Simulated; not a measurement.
# The cost of calculations on ZnB63P63

The system is a supercell of composition ZnB63P63 with a charge of −1 per cell. A run at the HSE06 level (127 atoms, 1×1×1 shifted k mesh) finished in 73 s, on one NVIDIA H100 GPU and 4 threads of an AMD EPYC 7R13 (Zen 3), building on an earlier run.

Cell: 127 atoms, edges of 12.864 Å, angles of 60°, 11.85 Å³ per atom. Single points with forces, run with an electronic-structure code. Settings: spin-polarised; total moment held. Each one ran with one NVIDIA H100 GPU and 4 threads of an AMD EPYC 7R13 (Zen 3).

| Method | Basis | k mesh | Gap (eV) | Largest force (eV/Å) | Net moment (μB) | Wall time | Notes |
| --- | --- | --- | --- | --- | --- | --- | --- |
| PBE | PAW (an earlier set), 420 eV | 2×2×2 shifted | none | 0.182 | 1.00 | 31 s | started from an earlier run; also populations, field gradients and analysis of states |
| r²SCAN | PAW (an earlier set), 500 eV | 2×2×2 shifted | none | 0.250 | 1.00 | 11 s |  |
| HSE06 | PAW (an earlier set), 420 eV | 1×1×1 shifted | – | 0.414 | – | 73 s | started from an earlier run; also populations, field gradients and analysis of states |

No ratio to PBE is drawn for r²SCAN or HSE06, since the runs differ in settings. At one k point in this cell, the results of HSE06 may be off.

Each time is the wall time of a single run on a host shared with other jobs, which makes it rough. Other jobs may have used the GPU too. The times of the program are those of a development build of December 2026. With spin, its times can include a search for a lower state. The results hold for the settings shown, and need not be converged.
